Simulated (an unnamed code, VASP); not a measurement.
What r²SCAN cost for SrZnCl4

The system is a crystal of composition SrZnCl4. A relaxation of cell and atoms at the r²SCAN+rVV10 level (6 atoms, 4×4×6 k mesh) took 48 min in VASP, with 1 MPI rank on an AMD EPYC (Zen 5).

Starting cell: 6 atoms, space group Cmmm, edges of 6.263, 6.263 and 3.955 Å, angles of 90°, 90° and 90.9°, 25.85 Å³ per atom. Relaxation of cell and atoms, run with VASP 6.6.1. Settings: plane waves to 550 eV with PAW (Cl, Sr_sv, Zn); a 4×4×6 k mesh; no spin polarisation. r²SCAN+rVV10 took 48 min with 1 MPI rank on an AMD EPYC (Zen 5). Result: relaxed volume 26.17 Å³/atom, gap 3.77 eV.

The time of r²SCAN+rVV10 includes a first relaxation with PBE, which took 7.9 min.

Starting cell: 6 atoms, space group Cmmm, edges of 6.107, 6.107 and 4.091 Å, angles of 90°, 90° and 91.4°, 25.42 Å³ per atom. Relaxation of cell and atoms, computed with the unnamed code. Settings: plane waves to 420 eV with PAW; a 4×4×6 k mesh; no spin polarisation; PBEsol. Result: relaxed volume 25.85 Å³/atom, gap 3.09 eV.

Each step of the r²SCAN+rVV10 run was launched with:
    mpirun -np 1 vasp_std > vasp.out

Each time is the wall time of a single run on a host shared with other jobs, which makes it rough. Gaps are read on the k mesh, which can miss the band edges. The results hold for the settings shown, and need not be converged.
